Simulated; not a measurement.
# What HF and r²SCAN cost for BN3HCl

BN3HCl has 6 atoms, and is taken here as neutral and with spin multiplicity 1. A run at the r²SCAN-D4/def2-SVP level (79 basis functions) took 0.93 s, on 1 thread of an Intel Xeon 6975P-C (Granite Rapids).

Neighbour distances: B–Cl 1.94 Å, N–N 1.29 Å, B–N 1.46 to 1.62 Å, Cl–H 1.28 Å. Single points, computed with an electronic-structure code. Each one ran with 1 thread of an Intel Xeon 6975P-C (Granite Rapids).

| Method | Basis | Energy (hartree) | Wall time | Notes |
| --- | --- | --- | --- | --- |
| r²SCAN-D4 | def2-SVP (79 functions) | −649.30320 | 0.93 s | no search from other starts |
| HF | STO-3G (30 functions) | −640.45638 | 0.14 s |  |

No ratio is drawn from the two times, since the runs differ in settings.

The r²SCAN-D4/def2-SVP run was launched with `dft run input.yaml --threads 1 --pin off --max-ram 2610MiB --events-out events.jsonl --progress --plain --runs-dir runs`.

Each time is the wall time of a single run on a shared host, where other jobs can slow it. The times of the program are those of a development build of December 2026. Unless noted, its times include a search for a lower state from other starts. Results belong to these settings; their convergence is not shown here.
